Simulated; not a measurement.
The cost of calculations on Cd3H12Se3

Cd3H12Se3 has 18 atoms, and is taken here with a charge of −1 and with spin multiplicity 2. A run at the PBE0-D4/def2-SVP level (249 basis functions) finished in 92 s, on 4 threads of an Arm Neoverse V1.

Neighbour distances: Cd–Se 3.30 Å, Cd–H 1.70 Å, Se–H 1.48 Å. No bond of normal length joins CdH2, CdH4Se and CdH6Se2, which come within 3.30 Å. Single points, computed with an electronic-structure code. Settings: def2-SVP (249 functions); unrestricted; no search from other starts; core potential. Each one ran with 4 threads of an Arm Neoverse V1.

Method    Energy (hartree)  Wall time  Notes
PBE-D4    −7712.96763       39 s       started from an earlier run
BHLYP-D4  −7713.72190       86 s       started from an earlier run
PBE0-D4   −7713.17116       92 s

No ratio to PBE-D4 is drawn for BHLYP-D4 or PBE0-D4, because of different settings or a start from an earlier run. The highest filled level lies above zero in at least one run, where the extra charge is then held only by the finite basis.

The PBE0-D4 run was launched with:
    dft run in.yaml --threads 4 --pin off --events-out ev --progress --plain --max-ram 4787MiB

Each time is the wall time of a single run on a host shared with other jobs, which makes it rough. The program was a development build of December 2026, and later builds may differ in speed. The results hold for the settings shown, and need not be converged.
